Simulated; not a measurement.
# AlB2Sb3: results and run times by method

The system is a crystal of composition AlB2Sb3. A run at the r²SCAN level (12 atoms, 6×6×6 k mesh) needed 3.5 min, on 1 thread of an Intel Xeon at 2.7 GHz.

Cell: 12 atoms, space group Cc, edges of 6.875, 6.875 and 6.777 Å, angles of 99.2°, 99.2° and 120.2°, 21.85 Å³ per atom. Single points with forces and stress, computed with an electronic-structure code. Settings: a 6×6×6 k mesh; no spin polarisation. Hardware for each run: 1 thread of an Intel Xeon at 2.7 GHz.

| Method | Basis | Gap (eV) | Pressure (GPa) | Largest force (eV/Å) | Wall time | Notes |
| --- | --- | --- | --- | --- | --- | --- |
| PBE | PAW, 420 eV | 0.51 | 0.0 | 0.002 | 13 min | also bands on a path, DOS, populations and fields on a grid |
| r²SCAN | PAW, 500 eV | 0.66 | −1.2 | 0.112 | 3.5 min |  |

No ratio is drawn from the two times, since the runs differ in settings.

The r²SCAN run was launched with `dft run input.yaml --threads 1 --pin off --max-ram 2560MiB --backend cpu --events-out ev --progress --plain --runs-dir out`.

Each time is the wall time of a single run on a host shared with other jobs, which makes it rough. The program was a development build of December 2026, and later builds may differ in speed. Gaps are read on the k mesh, which can miss the band edges. The results hold for the settings shown, and need not be converged.
